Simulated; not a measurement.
# C4H6Zn at 4 levels of theory: results, times and hardware

C4H6Zn (SMILES C=CC=[CH][ZnH]) has 11 atoms, and is taken here as neutral and with spin multiplicity 1. A run at the CCSD(T)/def2-SVP level (117 basis functions) took 75 s, on 2 threads of an AMD EPYC (Zen 3). Every run below took under five minutes.

Neighbour distances: Zn–C 1.94 Å, C–C 1.34 to 1.46 Å, Zn–H 1.55 Å, C–H 1.09 to 1.10 Å. Single points, run with an electronic-structure code. Each run used 2 threads of an AMD EPYC (Zen 3).

| Method | Basis | Energy (hartree) | Correlation energy (hartree) | HOMO–LUMO gap (eV) | Dipole (D) | Wall time | Notes |
| --- | --- | --- | --- | --- | --- | --- | --- |
| PBE0 | def2-TZVPD (253 functions) | −1934.97605 | – | 5.42 | 0.55 | 33 s | also forces |
| MP2 | def2-TZVPP (272 functions) | −1934.24697 | −1.49112 | – | – | 35 s | 9 frozen orbitals |
| CCSD(T) | def2-SVP (117 functions) | −1933.30197 | −0.96124 | – | – | 75 s | 9 frozen orbitals |

No ratio to PBE0/def2-TZVPD is drawn for MP2/def2-TZVPP or CCSD(T)/def2-SVP, since the runs differ in settings.

Another geometry was used too. Neighbour distances: Zn–C 1.98 Å, C–C 1.33 to 1.45 Å, Zn–H 1.53 Å, C–H 1.08 to 1.10 Å. Single point, computed with an electronic-structure code. Settings: def2-SVP (117 functions); no search from other starts. r²SCAN-D4 took 7.5 s on 2 threads of an AMD EPYC (Zen 3). Result: energy −1934.87810 hartree.

The CCSD(T)/def2-SVP run was launched with `dft run input.yaml --threads 2 --pin off --max-ram 4350MiB --events-out events.jsonl --progress --plain --runs-dir runs`.

Times are wall-clock times, each measured once on a shared host, where other jobs can slow it. The program was a development build of December 2026, and later builds may differ in speed. Unless noted, its times include a search for a lower state from other starts. Results belong to these settings; their convergence is not shown here.
